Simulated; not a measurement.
C2H3Cl2Si: results and run times by method

C2H3Cl2Si has 8 atoms, and is taken here with a charge of −1 and with spin multiplicity 1. A run at the CCSD(T)/def2-SVP level (97 basis functions) took 14 s, on 1 thread of an Intel Xeon Platinum 8375C (Ice Lake). Every run below took under a minute.

Neighbour distances include: Si–Cl 2.16 to 2.27 Å, Si–C 1.81 to 1.90 Å, C–C 1.35 Å, Si–H 1.49 Å. Single points, computed with an electronic-structure code. Settings: def2-SVP (97 functions). Each run used 1 thread of an Intel Xeon Platinum 8375C (Ice Lake).

Method   Energy (hartree)  Correlation energy (hartree)  Wall time  Notes
PBE      −1286.90076       –                             2.2 s
HF       −1285.01602       –                             2.1 s
B3LYP    −1287.57657       –                             5.1 s
ωB97M-V  −1287.44125       –                             12 s
MP2      −1285.64261       −0.62660                      2.7 s      17 frozen orbitals
CCSD(T)  −1285.71230       −0.69629                      14 s       17 frozen orbitals

On like hardware and at like settings, ωB97M-V took about 5.3 times as long as PBE, and MP2 about 1.2 times. No ratio to PBE is drawn for CCSD(T), since the runs differ in settings. MP2 gives 90 % of the correlation energy of CCSD(T).

The CCSD(T) run was launched with:
    dft run in.yaml --threads 1 --pin off --max-ram 3480MiB --events-out events.jsonl --progress --plain --runs-dir runs

Each time is the wall time of a single run on a host shared with other jobs, which makes it rough. The times of the program are those of a development build of December 2026. Unless noted, its times include a search for a lower state from other starts. The results hold for the settings shown, and need not be converged.
